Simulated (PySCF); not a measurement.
# What KT2 and PBE0 cost for CH12Si4

CH12Si4 has 17 atoms, and is taken here as neutral and with spin multiplicity 1. An NMR calculation at the PBE0/pcSseg-1 level (173 basis functions) finished in 69 s in PySCF, on 1 thread of an AMD EPYC. Every run below took under five minutes.

Neighbour distances: Si–C 1.89 Å, Si–H 1.49 to 1.50 Å. NMR calculations, computed with PySCF 2.14.0 (with in-house routines). Settings: pcSseg-1 (173 functions); density fitting. Each run used 1 thread of an AMD EPYC.

| Method | Mean C shielding (ppm) | Mean H shielding (ppm) | HOMO–LUMO gap (eV) | Wall time | Notes |
| --- | --- | --- | --- | --- | --- |
| KT2 | 209.6 | 27.05 | 6.43 | 69 s |  |
| PBE0 | 215.2 | 27.20 | 8.61 | 69 s | also field gradients and fields on a grid |

No cost ratio is given, since the runs differ in settings.

Each time is the wall time of a single run on a shared host, where other jobs can slow it. Results belong to these settings; their convergence is not shown here.
